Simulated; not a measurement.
# C3H9NSi2 at 3 levels of theory: results, times and hardware

C3H9NSi2 (SMILES C[Si](C)([SiH3])C#N) has 15 atoms, and is taken here as neutral and with spin multiplicity 1. A run at the CCSD(T)/def2-SVP level (137 basis functions) finished in 37 s, on 2 threads of an AMD EPYC 7R43 (Zen 3).

Neighbour distances include: Si–Si 2.35 Å, Si–C 1.87 to 1.88 Å, C–N 1.16 Å, Si–H 1.49 Å. Single points, computed with an electronic-structure code. Each one ran with 2 threads of an AMD EPYC 7R43 (Zen 3).
- MP2 (def2-TZVPP, 334 functions; 14 frozen orbitals): 22 s; energy −752.21231 hartree, correlation energy −0.93949 hartree
- CCSD(T) (def2-SVP, 137 functions; 14 frozen orbitals): 37 s; energy −751.73364 hartree, correlation energy −0.86422 hartree

No ratio is drawn from the two times, since the runs differ in settings.

Another geometry was used too. Neighbour distances include: Si–Si 2.33 Å, Si–C 1.88 to 1.91 Å, C–N 1.15 Å, Si–H 1.46 to 1.47 Å. Single point, computed with an electronic-structure code. Settings: def2-SVP (137 functions); no search from other starts. r²SCAN-D4 took 3.9 s on 2 threads of an AMD EPYC 7R43 (Zen 3). Result: energy −753.01000 hartree, HOMO–LUMO gap 6.48 eV.

The CCSD(T)/def2-SVP run was launched with `dft run input.yaml --threads 2 --pin off --max-ram 5220MiB --events-out events.jsonl --progress --plain --runs-dir runs`.

Times are wall-clock times, each measured once on a host shared with other jobs, which makes it rough. The program was a development build of December 2026, and later builds may differ in speed. Unless noted, its times include a search for a lower state from other starts. The results hold for the settings shown, and need not be converged.
